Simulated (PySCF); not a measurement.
How long does B3LYP take for C3H8O2SSi?

C3H8O2SSi (SMILES S[SiH]1OCCCO1) has 15 atoms, and is taken here as neutral and with spin multiplicity 1. A TDDFT calculation at the B3LYP/def2-SVPD level (221 basis functions) finished in 67 s in PySCF, on 1 thread of an Arm Neoverse N1. Every run below took under five minutes.

Neighbour distances include: Si–S 2.12 Å, Si–O 1.62 to 1.63 Å, C–O 1.40 to 1.41 Å, C–C 1.52 Å. NMR calculation with field gradients, computed with PySCF 2.14.0 (with in-house routines). Settings: pcSseg-1 (173 functions); density fitting. PBE0 took 41 s on 1 thread of an Arm Neoverse N1. Result: mean C shielding 130.1 ppm, mean H shielding 28.32 ppm, HOMO–LUMO gap 7.99 eV.

Another geometry was used too. Neighbour distances include: Si–S 2.12 Å, Si–O 1.66 Å, C–O 1.41 Å, C–C 1.52 Å. TDDFT calculation with polarisability, run with PySCF 2.14.0 (with in-house routines). Settings: def2-SVPD (221 functions); density fitting; continuum solvent, acetonitrile. B3LYP (6 singlets) took 67 s on 1 thread of an Arm Neoverse N1. Result: lowest singlet excitation 6.42 eV, HOMO–LUMO gap 7.66 eV.

Times are wall-clock times, each measured once on a shared host, where other jobs can slow it. Results belong to these settings; their convergence is not shown here.
